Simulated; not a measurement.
# What PBE and CCSD(T) cost for AlBH4SO

AlBH4SO has 8 atoms, and is taken here as neutral and with spin multiplicity 1. A run at the CCSD(T)/def2-TZVPP level (202 basis functions) took 85 s, on 2 threads of an Arm Neoverse V1.

Neighbour distances include: Al–S 2.17 Å, B–S 1.78 Å, Al–O 1.60 Å, Al–B 2.52 Å. No bond of normal length joins AlBH2SO and H2, which come within 2.38 Å. Single points, run with an electronic-structure code. Settings: def2-TZVPP (202 functions). Each run used 2 threads of an Arm Neoverse V1.

| Method | Energy (hartree) | Correlation energy (hartree) | HOMO–LUMO gap (eV) | Wall time | Notes |
| --- | --- | --- | --- | --- | --- |
| PBE-D4 | −742.74687 | – | – | 6.0 s |  |
| r²SCAN-D4 | −743.06524 | – | – | 10 s |  |
| B3LYP-D4 | −743.22977 | – | – | 4.9 s |  |
| PBE0-D4 | −742.79781 | – | 4.74 | 7.0 s |  |
| ωB97M-V | −743.08859 | – | – | 13 s |  |
| CCSD(T) | −742.06249 | −0.68776 | – | 85 s | 12 frozen orbitals |

With matching settings and hardware, r²SCAN-D4 took about 1.7 times as long as PBE-D4, ωB97M-V about 2.2 times and CCSD(T) about 14 times.

The CCSD(T) run was launched with `dft run in.yaml --threads 2 --pin off --events-out ev --progress --plain --max-ram 4352MiB`.

Times are wall-clock times, each measured once on a host shared with other jobs, which makes it rough. The program was a development build of December 2026, and later builds may differ in speed. Unless noted, its times include a search for a lower state from other starts. Results belong to these settings; their convergence is not shown here.
